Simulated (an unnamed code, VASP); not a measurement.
# The cost of calculations on Cs3InBr6

The system is a crystal of composition Cs3InBr6. A relaxation of cell and atoms at the r²SCAN+rVV10 level (10 atoms, 4×4×4 k mesh) took 4.3 min in the unnamed code, on 4 threads of an Arm Neoverse N1.

Starting cell: 10 atoms, space group R-3, edges of 8.127 Å, angles of 64.4°, 41.63 Å³ per atom. Relaxation of cell and atoms, computed with the unnamed code. Settings: plane waves to 500 eV with PAW; a 4×4×4 k mesh; no spin polarisation. r²SCAN+rVV10 took 4.3 min on 4 threads of an Arm Neoverse N1. Result: relaxed volume 41.04 Å³/atom, gap 3.42 eV.

The cell is the same as at the start above. Single point with forces, stress and fields on a grid, run with VASP 6.6.1. Settings: plane waves to 500 eV with PAW (Br, Cs_sv, In_d); a 4×4×4 k mesh; no spin polarisation; PBEsol. Result: gap 2.81 eV, pressure 0.0 GPa, largest force 0.005 eV/Å.

The r²SCAN+rVV10 run was launched with `dft run input.yaml --threads 4 --pin off --max-ram 4608MiB --backend cpu --events-out ev --progress --plain --runs-dir out`.

Each time is the wall time of a single run on a shared host, where other jobs can slow it. The unnamed code was a development build of December 2026, and later builds may differ in speed. Gaps are read on the k mesh, which can miss the band edges. Results belong to these settings; their convergence is not shown here.
